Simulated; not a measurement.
Timings for C7H8S: r²SCAN and PBE0

C7H8S (SMILES CC=Cc1ccsc1) has 16 atoms, and is taken here as neutral and with spin multiplicity 3, which need not be its ground state. A run at the PBE0/def2-SVPD level (231 basis functions) needed 30 s, on 4 threads of an Arm Neoverse V1.

Neighbour distances: C–S 1.71 to 1.72 Å, C–C 1.34 to 1.49 Å, C–H 1.09 to 1.10 Å. Single point, run with an electronic-structure code. Settings: def2-SVPD (231 functions); unrestricted. PBE0 took 30 s on 4 threads of an Arm Neoverse V1. Result: energy −668.83789 hartree.

Another geometry was used too. Neighbour distances: C–S 1.72 Å, C–C 1.33 to 1.49 Å, C–H 1.07 to 1.09 Å. Single point, computed with an electronic-structure code. Settings: def2-SVP (156 functions); unrestricted; no search from other starts. r²SCAN-D4 took 6.6 s on 4 threads of an Arm Neoverse V1. Result: energy −669.09827 hartree.

The PBE0/def2-SVPD run was launched with:
    dft run input.yaml --threads 4 --pin off --max-ram 7830MiB --events-out events.jsonl --progress --plain --runs-dir runs

Times are wall-clock times, each measured once on a host shared with other jobs, which makes it rough. The program was a development build of December 2026, and later builds may differ in speed. Unless noted, its times include a search for a lower state from other starts. Results belong to these settings; their convergence is not shown here.
